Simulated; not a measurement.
# How long does r²SCAN take for VMo3S8?

The system is a crystal of composition VMo3S8. A run at the r²SCAN level (12 atoms, 12×12×2 k mesh) took 15 min, on 4 threads of an AMD EPYC (Zen 3).

Cell: 12 atoms, space group P-6m2, edges of 3.184, 3.184 and 28.762 Å, angles of 90°, 90° and 120°, 21.05 Å³ per atom. Single points with forces, stress and populations, computed with an electronic-structure code. Settings: spin-polarised. Each one ran with 4 threads of an AMD EPYC (Zen 3).

| Method | Basis | k mesh | Gap (eV) | Pressure (GPa) | Largest force (eV/Å) | Net moment (μB) | Wall time | Notes |
| --- | --- | --- | --- | --- | --- | --- | --- | --- |
| LDA | PAW, 420 eV | 12×12×2 | none | −6.2 | 0.639 | 0.56 | 8.0 min | also bands on a path, DOS and fields on a grid |
| PBE | PAW, 420 eV | 6×6×1 | none | 0.0 | 0.031 | 0.79 | 46 s |  |
| r²SCAN | PAW, 500 eV | 12×12×2 | 0.20 | −0.9 | 0.180 | 1.00 | 15 min | also bands on a path, DOS and fields on a grid |

No ratio to PBE is drawn for r²SCAN, since the runs differ in settings.

The r²SCAN run was launched with `dft run input.yaml --threads 4 --pin off --max-ram 8192MiB --backend cpu --events-out ev --progress --plain --runs-dir out`.

Each time is the wall time of a single run on a host shared with other jobs, which makes it rough. The times of the program are those of a development build of December 2026. With spin, its times can include a search for a lower state. Gaps are read on the k mesh, which can miss the band edges. Some runs may not have reached the lowest state. The results hold for the settings shown, and need not be converged.
